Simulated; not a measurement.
# How long does r²SCAN take for C5H4F2N2?

C5H4F2N2 (SMILES Cc1cnnc(F)c1F) has 13 atoms, and is taken here as neutral and with spin multiplicity 1. A run at the r²SCAN-D4/def2-SVP level (146 basis functions) finished in 2.5 s, on 4 threads of an Arm Neoverse V1. Every run below took under ten seconds.

Neighbour distances include: C–F 1.33 to 1.34 Å, N–N 1.30 Å, C–N 1.31 Å, C–C 1.39 to 1.49 Å. Single points, computed with an electronic-structure code. Each run used 4 threads of an Arm Neoverse V1.

| Method | Basis | Energy (hartree) | Wall time | Notes |
| --- | --- | --- | --- | --- |
| r²SCAN-D4 | def2-SVP (146 functions) | −501.45076 | 2.5 s | no search from other starts |
| HF | STO-3G (49 functions) | −492.85382 | 0.24 s |  |

No ratio is drawn from the two times, since the runs differ in settings.

The r²SCAN-D4/def2-SVP run was launched with `dft run input.yaml --threads 4 --pin off --max-ram 7830MiB --events-out events.jsonl --progress --plain --runs-dir runs`.

Times are wall-clock times, each measured once on a host shared with other jobs, which makes it rough. The program was a development build of December 2026, and later builds may differ in speed. Unless noted, its times include a search for a lower state from other starts. Results belong to these settings; their convergence is not shown here.
